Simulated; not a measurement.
# Timings for CH6OZn: PBE, CCSD(T) and more

CH6OZn has 9 atoms, and is taken here as neutral and with spin multiplicity 1. A run at the CCSD(T)/def2-TZVPP level (210 basis functions) finished in 63 s, on 4 threads of an Arm Neoverse V1. Every run below took under five minutes.

Neighbour distances include: Zn–O 1.98 Å, Zn–C 1.94 Å, Zn–H 1.86 to 1.87 Å, O–H 0.96 Å. The geometry comes from a search for a transition state. Single points, run with an electronic-structure code. Each one ran with 4 threads of an Arm Neoverse V1.

| Method | Basis | Energy (hartree) | Correlation energy (hartree) | HOMO–LUMO gap (eV) | Wall time | Notes |
| --- | --- | --- | --- | --- | --- | --- |
| LDA | def2-TZVPP (210 functions) | −1892.50031 | – | – | 0.90 s |  |
| PBE-D4 | def2-TZVPP (210 functions) | −1895.93489 | – | – | 1.5 s |  |
| B97M-V | def2-TZVPP (210 functions) | −1895.95728 | – | – | 6.5 s |  |
| r²SCAN-D4 | def2-TZVPP (210 functions) | −1896.26331 | – | – | 2.8 s |  |
| HF | STO-3G (34 functions) | −1871.78639 | – | – | 0.45 s |  |
| B3LYP-D4 | def2-TZVPP (210 functions) | −1896.40545 | – | – | 1.9 s |  |
| PBE0-D4 | def2-TZVPP (210 functions) | −1895.95754 | – | 7.19 | 2.2 s |  |
| ωB97M-V | def2-TZVPP (210 functions) | −1896.17659 | – | – | 6.5 s |  |
| PBE-QIDH | def2-TZVPP (210 functions) | −1895.69225 | – | – | 3.7 s | 11 frozen orbitals |
| MP2 | def2-QZVPP (394 functions) | −1895.10544 | −1.05392 | – | 12 s | 11 frozen orbitals |
| RPA@PBE | def2-TZVPP (210 functions) | −1895.35637 | −1.41785 | – | 3.4 s | 11 frozen orbitals |
| CCSD(T) | def2-TZVPP (210 functions) | −1894.99437 | −0.99106 | – | 63 s | 11 frozen orbitals |

At the same numerical settings on the same kind of machine, PBE-QIDH/def2-TZVPP took about 2.5 times as long as PBE-D4/def2-TZVPP, RPA@PBE/def2-TZVPP about 2.3 times and CCSD(T)/def2-TZVPP about 42 times. No ratio to PBE-D4/def2-TZVPP is drawn for MP2/def2-QZVPP, since the runs differ in settings.

The CCSD(T)/def2-TZVPP run was launched with `dft run in.yaml --threads 4 --pin off --events-out ev --progress --plain --max-ram 9574MiB`.

Times are wall-clock times, each measured once on a shared host, where other jobs can slow it. The program was a development build of December 2026, and later builds may differ in speed. Unless noted, its times include a search for a lower state from other starts. The results hold for the settings shown, and need not be converged.
